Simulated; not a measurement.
How long does r²SCAN take for SiO2?

The system is a periodic cell of composition SiO2. A relaxation of the atoms at the r²SCAN level (24 atoms, 4×4×4 k mesh) took 2.7 min, on 4 threads of a virtual AMD Turin (Zen 5).

Starting cell: 24 atoms, space group Cmce, edges of 6.827, 6.827 and 8.993 Å, angles of 90°, 90° and 97.4°, 17.32 Å³ per atom. Relaxations of the atoms, run with an electronic-structure code. Settings: a 4×4×4 k mesh; no spin polarisation.

Method  Basis        Gap (eV)  Wall time  Hardware
LDA     PAW, 420 eV  5.35      2.1 min    4 threads, Intel Xeon at 2.5 GHz (Skylake/Cascade Lake)
r²SCAN  PAW, 500 eV  6.10      2.7 min    4 threads, virtual AMD Turin (Zen 5)

No cost ratio is given, since the runs differ in hardware and settings.

The r²SCAN run was launched with:
    dft run input.yaml --threads 4 --pin off --max-ram 10240MiB --backend cpu --events-out ev --progress --plain --runs-dir out

Each time is the wall time of a single run on a shared host, where other jobs can slow it. The times of the program are those of a development build of December 2026. Gaps are read on the k mesh, which can miss the band edges. Results belong to these settings; their convergence is not shown here.
